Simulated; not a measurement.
# CH4B2O at 6 levels of theory: results, times and hardware

CH4B2O has 8 atoms, and is taken here as neutral and with spin multiplicity 1. A run at the CCSD(T)/def2-TZVPP level (180 basis functions) took 28 s, on 2 threads of an Arm Neoverse V2. Every run below took under a minute.

Neighbour distances include: C–O 1.42 Å, B–O 1.21 Å, B–C 1.45 Å, C–H 1.08 Å. Single points, computed with an electronic-structure code. Settings: def2-TZVPP (180 functions). Each one ran with 2 threads of an Arm Neoverse V2.
- PBE-D4: 1.2 s; energy −165.19477 hartree
- r²SCAN-D4: 2.6 s; energy −165.31011 hartree
- B3LYP-D4: 1.8 s; energy −165.43378 hartree
- PBE0-D4: 1.7 s; energy −165.20312 hartree, HOMO–LUMO gap 4.13 eV
- ωB97M-V: 5.5 s; energy −165.33542 hartree
- CCSD(T) (4 frozen orbitals): 28 s; energy −165.04511 hartree, correlation energy −0.65116 hartree

At the same numerical settings on the same kind of machine, r²SCAN-D4 took about 2.1 times as long as PBE-D4, ωB97M-V about 4.4 times and CCSD(T) about 22 times.

The CCSD(T) run was launched with `dft run in.yaml --threads 2 --pin off --events-out ev --progress --plain --max-ram 4352MiB`.

Times are wall-clock times, each measured once on a shared host, where other jobs can slow it. The program was a development build of December 2026, and later builds may differ in speed. Unless noted, its times include a search for a lower state from other starts. Results belong to these settings; their convergence is not shown here.
